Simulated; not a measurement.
# Timings for Ge2Si2H: HF and r²SCAN

Ge2Si2H (SMILES [Si]1[SiH]2[Ge]=[Ge]12) has 5 atoms, and is taken here as neutral and with spin multiplicity 2. A run at the r²SCAN-D4/def2-SVP level (105 basis functions) finished in 3.9 s, on 2 threads of an Intel Xeon 6975P-C (Granite Rapids).

Neighbour distances: Ge–Ge 2.45 Å, Ge–Si 2.32 to 2.54 Å, Si–Si 2.31 Å, Si–H 1.50 Å. Single points, computed with an electronic-structure code. Settings: unrestricted. Each run used 2 threads of an Intel Xeon 6975P-C (Granite Rapids).
- r²SCAN-D4 (def2-SVP, 105 functions; no search from other starts): 3.9 s; energy −4732.78470 hartree
- HF (STO-3G, 55 functions): 3.6 s; energy −4675.15172 hartree

No ratio is drawn from the two times, since the runs differ in settings.

The r²SCAN-D4/def2-SVP run was launched with `dft run input.yaml --threads 2 --pin off --max-ram 4350MiB --events-out events.jsonl --progress --plain --runs-dir runs`.

Times are wall-clock times, each measured once on a shared host, where other jobs can slow it. The times of the program are those of a development build of December 2026. Unless noted, its times include a search for a lower state from other starts. The results hold for the settings shown, and need not be converged.
